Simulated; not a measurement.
# The cost of calculations on PbSe

The system is a sheet of composition PbSe. A run at the r²SCAN level (2 atoms, 12×12×1 k mesh) took 93 s, on 1 thread of an Intel Xeon Platinum 8488C (Sapphire Rapids).

Cell: 2 atoms, edges of 4.087, 4.087 and 26.410 Å, angles of 90°, 90° and 120°. Single points with forces, stress, bands on a path, DOS, Bader charges, populations and fields on a grid, run with an electronic-structure code. Settings: a 12×12×1 k mesh; no spin polarisation. Hardware for each run: 1 thread of an Intel Xeon Platinum 8488C (Sapphire Rapids).

| Method | Basis | Gap (eV) | Largest force (eV/Å) | Wall time |
| --- | --- | --- | --- | --- |
| LDA | PAW, 420 eV | 1.76 | 0.468 | 57 s |
| PBE | PAW, 420 eV | 1.86 | 0.007 | 43 s |
| r²SCAN | PAW, 500 eV | 2.24 | 0.243 | 93 s |

No ratio to PBE is drawn for r²SCAN, since the runs differ in settings.

The r²SCAN run was launched with `dft run input.yaml --threads 1 --pin off --max-ram 2048MiB --backend cpu --events-out ev --progress --plain --runs-dir out`.

Each time is the wall time of a single run on a host shared with other jobs, which makes it rough. The times of the program are those of a development build of December 2026. Gaps are read on the k mesh, which can miss the band edges. Results belong to these settings; their convergence is not shown here.
